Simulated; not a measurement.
# SiNHO: results and run times by method

SiNHO has 4 atoms, and is taken here as neutral and with spin multiplicity 1. A run at the CCSDT(Q)/cc-pVTZ level (108 basis functions) took 24 s, on one NVIDIA H100 GPU and 2 threads of an AMD EPYC 7R13 (Zen 3).

Neighbour distances: Si–N 1.55 Å, N–O 1.33 Å, O–H 0.97 Å. Single points, computed with an electronic-structure code.

| Method | Basis | Energy (hartree) | Correlation energy (hartree) | Dipole (D) | Wall time | Hardware | Notes |
| --- | --- | --- | --- | --- | --- | --- | --- |
| PBE | cc-pVTZ (108 functions) | −419.76314 | – | – | 1.7 s | 1 thread, AMD EPYC 7R13 (Zen 3) | unrestricted |
| revPBE | cc-pVTZ (108 functions) | −419.94956 | – | – | 1.7 s | 1 thread, AMD EPYC 7R13 (Zen 3) | unrestricted |
| r²SCAN | cc-pVTZ (108 functions) | −419.94841 | – | 1.42 | 3.5 s | 1 thread, AMD EPYC 7R13 (Zen 3) | unrestricted; also forces |
| HF | cc-pVTZ (108 functions) | −418.78203 | – | – | 6.0 s | 1 thread, AMD EPYC 7R13 (Zen 3) | unrestricted |
| B3LYP | cc-pVTZ (108 functions) | −420.06080 | – | – | 2.0 s | 1 thread, AMD EPYC 7R13 (Zen 3) | unrestricted |
| PBE0 | cc-pVTZ (108 functions) | −419.77505 | – | 1.37 | 2.2 s | 1 thread, AMD EPYC 7R13 (Zen 3) | unrestricted; also forces |
| ωB97M-V | cc-pVTZ (108 functions) | −419.98892 | – | 1.37 | 7.5 s | 1 thread, AMD EPYC 7R13 (Zen 3) | unrestricted; also forces |
| B2PLYP | cc-pVTZ (108 functions) | −419.83835 | – | – | 4.0 s | 1 thread, AMD EPYC 7R13 (Zen 3) | 7 frozen orbitals; unrestricted |
| RPA@PBE | cc-pVTZ (108 functions) | −419.59775 | −0.85266 | – | 2.7 s | 1 thread, AMD EPYC 7R13 (Zen 3) | 7 frozen orbitals; unrestricted |
| CCSD(T) | cc-pVTZ (108 functions) | −419.36611 | −0.58411 | – | 24 s | 1 thread, AMD EPYC 7R13 (Zen 3) | 7 frozen orbitals; also forces |
| CCSD(T) | def2-QZVPP (214 functions) | −419.41972 | −0.61948 | – | 8.6 min | 1 thread, AMD EPYC 7R43 (Zen 3) | 7 frozen orbitals |
| CCSDT(Q) | cc-pVTZ (108 functions) | −419.36889 | −0.58688 | – | 24 s | 1 × NVIDIA H100 + 2 threads, AMD EPYC 7R13 (Zen 3) | 7 frozen orbitals |
| CCSDTQ | cc-pVDZ (51 functions) | −419.20225 | −0.47824 | – | 3.1 min | 1 × NVIDIA H100 + 2 threads, AMD EPYC 7R13 (Zen 3) | 7 frozen orbitals |

No ratio to PBE/cc-pVTZ is drawn for the higher levels, because of different hardware or settings or searches for a lower state. CCSDT(Q)/cc-pVTZ lies 2.78 millihartree below CCSD(T)/cc-pVTZ.

The CCSDT(Q)/cc-pVTZ run was launched with `dft run in.yaml --threads 2 --pin off --events-out ev --progress --plain --max-ram 15360MiB --backend cuda --devices 0, --max-vram 18GiB`.

Times are wall-clock times, each measured once on a host shared with other jobs, which makes it rough. Other jobs may have used the GPU too. The times of the program are those of a development build of December 2026. Unless noted, its times include a search for a lower state from other starts. Results belong to these settings; their convergence is not shown here.
